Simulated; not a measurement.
# C5H12Be: results and run times by method

C5H12Be (SMILES [BeH][CH2]C(C)CC) has 18 atoms, and is taken here as neutral and with spin multiplicity 3, which need not be its ground state. A run at the PBE0/def2-SVPD level (208 basis functions) took 40 s, on 2 threads of an Arm Neoverse V1. Every run below took under a minute.

Neighbour distances: C–C 1.52 to 1.54 Å, Be–C 1.69 Å, C–H 1.10 to 1.11 Å, Be–H 1.34 Å. Single point, computed with an electronic-structure code. Settings: def2-SVPD (208 functions); unrestricted. PBE0 took 40 s on 2 threads of an Arm Neoverse V1. Result: energy −211.86632 hartree.

Another geometry was used too. Neighbour distances: C–C 1.52 to 1.54 Å, Be–C 1.72 Å, C–H 1.09 to 1.10 Å, Be–H 1.28 Å. Single point, computed with an electronic-structure code. Settings: def2-SVP (139 functions); unrestricted; no search from other starts. r²SCAN-D4 took 9.9 s on 2 threads of an Arm Neoverse V1. Result: energy −211.98832 hartree.

The PBE0/def2-SVPD run was launched with `dft run input.yaml --threads 2 --pin off --max-ram 4350MiB --events-out events.jsonl --progress --plain --runs-dir runs`.

Each time is the wall time of a single run on a shared host, where other jobs can slow it. The program was a development build of December 2026, and later builds may differ in speed. Unless noted, its times include a search for a lower state from other starts. Results belong to these settings; their convergence is not shown here.
